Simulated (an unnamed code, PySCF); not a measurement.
# How long does CCSD(T) take for C4H4F3NO?

C4H4F3NO (SMILES N#CCCOC(F)(F)F) has 13 atoms, and is taken here as neutral and with spin multiplicity 1. A run at the CCSD(T)/def2-SVP level (146 basis functions) finished in 56 s in the unnamed code, on 4 threads of an Arm Neoverse V1.

Neighbour distances include: C–F 1.32 to 1.34 Å, C–O 1.34 to 1.43 Å, C–N 1.16 Å, C–C 1.46 to 1.53 Å. Single points, computed with the unnamed code. Hardware for each run: 4 threads of an Arm Neoverse V1.

| Method | Basis | Energy (hartree) | Correlation energy (hartree) | Wall time | Notes |
| --- | --- | --- | --- | --- | --- |
| MP2 | def2-TZVPP (335 functions) | −583.48286 | −1.79789 | 10 s | 9 frozen orbitals |
| CCSD(T) | def2-SVP (146 functions) | −582.47005 | −1.48765 | 56 s | 9 frozen orbitals |

No cost ratio is given, since the runs differ in settings.

Another geometry was used too. Neighbour distances include: C–F 1.32 to 1.35 Å, C–O 1.32 to 1.44 Å, C–N 1.14 Å, C–C 1.44 to 1.53 Å. TDDFT calculation with polarisability, run with PySCF 2.14.0 (with in-house routines). Settings: def2-SVPD (224 functions); density fitting; PBE0 (6 singlets and 2 triplets). Result: lowest singlet excitation 7.86 eV, HOMO–LUMO gap 9.99 eV.

Neighbour distances include: C–F 1.32 to 1.35 Å, C–O 1.32 to 1.44 Å, C–N 1.14 Å, C–C 1.44 to 1.53 Å. Single point, run with the unnamed code. Settings: def2-SVP (146 functions); no search from other starts. r²SCAN-D4 took 2.0 s on 4 threads of an Arm Neoverse V1. Result: energy −583.60649 hartree.

The CCSD(T)/def2-SVP run was launched with `dft run input.yaml --threads 4 --pin off --max-ram 7830MiB --events-out events.jsonl --progress --plain --runs-dir runs`.

Each time is the wall time of a single run on a shared host, where other jobs can slow it. The unnamed code was a development build of December 2026, and later builds may differ in speed. Unless noted, its times include a search for a lower state from other starts. The results hold for the settings shown, and need not be converged.
